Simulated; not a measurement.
# Timings for YC: PBE, HSE06 and more

The system is a crystal of composition YC. A run at the HSE06 level (4 atoms, 6×6×4 k mesh) needed 32 s, on 2 threads of an Arm Neoverse V2. Every run below took under a minute.

Cell: 4 atoms, space group P6_3/mmc, edges of 4.287, 4.287 and 4.925 Å, angles of 90°, 90° and 120°, 19.59 Å³ per atom. Single points with forces, stress, populations and fields on a grid, computed with an electronic-structure code. Each one ran with 2 threads of an Arm Neoverse V2.

| Method | Basis | k mesh | Gap (eV) | Pressure (GPa) | Wall time | Notes |
| --- | --- | --- | --- | --- | --- | --- |
| PBE+SOC | fully relativistic PAW, 420 eV | 10×10×6 | none | 0.0 | 25 s | noncollinear spin; also DOS |
| r²SCAN | PAW, 500 eV | 10×10×6 | none | −0.1 | 10 s | no spin polarisation |
| HSE06 | PAW, 420 eV | 6×6×4 | none | −0.6 | 32 s | no spin polarisation |

No ratio to PBE+SOC is drawn for r²SCAN or HSE06, since the runs differ in settings.

The HSE06 run was launched with `dft run input.yaml --threads 2 --pin off --max-ram 2662MiB --backend cpu --events-out ev --progress --plain --runs-dir out`.

Each time is the wall time of a single run on a shared host, where other jobs can slow it. The program was a development build of December 2026, and later builds may differ in speed. With spin, its times can include a search for a lower state. Results belong to these settings; their convergence is not shown here.
